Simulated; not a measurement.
# The cost of calculations on C5H5N2S

C5H5N2S (SMILES C#Cc1snc[n+]1C) has 13 atoms, and is taken here with a charge of +1 and with spin multiplicity 1. A run at the CCSD(T)/def2-SVP level (141 basis functions) took 44 s, on 4 threads of an Arm Neoverse N1. Every run below took under a minute.

Neighbour distances include: N–S 1.65 Å, C–S 1.71 Å, C–N 1.29 to 1.46 Å, C–C 1.21 to 1.40 Å. Single points, computed with an electronic-structure code. Each run used 4 threads of an Arm Neoverse N1.
- MP2 (def2-TZVPP, 329 functions; 12 frozen orbitals): 18 s; energy −699.82516 hartree, correlation energy −1.34054 hartree
- CCSD(T) (def2-SVP, 141 functions; 12 frozen orbitals): 44 s; energy −699.18548 hartree, correlation energy −1.18845 hartree

No ratio is drawn from the two times, since the runs differ in settings.

Another geometry was used too. Neighbour distances include: N–S 1.62 Å, C–S 1.72 Å, C–N 1.29 to 1.44 Å, C–C 1.20 to 1.39 Å. Single point, run with an electronic-structure code. Settings: def2-SVP (141 functions); no search from other starts. r²SCAN-D4 took 3.3 s on 4 threads of an Arm Neoverse N1. Result: energy −700.34962 hartree.

The CCSD(T)/def2-SVP run was launched with `dft run input.yaml --threads 4 --pin off --max-ram 7830MiB --events-out events.jsonl --progress --plain --runs-dir runs`.

Times are wall-clock times, each measured once on a host shared with other jobs, which makes it rough. The program was a development build of December 2026, and later builds may differ in speed. Unless noted, its times include a search for a lower state from other starts. The results hold for the settings shown, and need not be converged.
